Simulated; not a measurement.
# Timings for BeHI: HF and PBE0

BeHI has 3 atoms, and is taken here as neutral and with spin multiplicity 1. A run at the PBE0-D4/def2-SVPD level (55 basis functions) needed 1.1 s, on 1 thread of an Intel Xeon 6975P-C (Granite Rapids). Every run below took under ten seconds.

Neighbour distances: I–H 1.81 Å. No bond of normal length joins Be and HI, which come within 1.88 Å. Single points with forces, run with an electronic-structure code. Settings: core potential.

| Method | Basis | Energy (hartree) | Dipole (D) | Wall time | Hardware |
| --- | --- | --- | --- | --- | --- |
| HF | def2-TZVPD (90 functions) | −311.79434 | 2.00 | 0.73 s | 1 thread, Arm Neoverse V2 |
| PBE0-D4 | def2-SVPD (55 functions) | −312.92987 | 2.51 | 1.1 s | 1 thread, Intel Xeon 6975P-C (Granite Rapids) |

No ratio is drawn from the two times, since the runs differ in hardware and settings.

The PBE0-D4/def2-SVPD run was launched with `dft run input.yaml --threads 1 --pin off --max-ram 2560MiB --backend cpu --events-out ev --progress --plain --runs-dir out`.

Each time is the wall time of a single run on a shared host, where other jobs can slow it. The times of the program are those of a development build of December 2026. Unless noted, its times include a search for a lower state from other starts. Results belong to these settings; their convergence is not shown here.
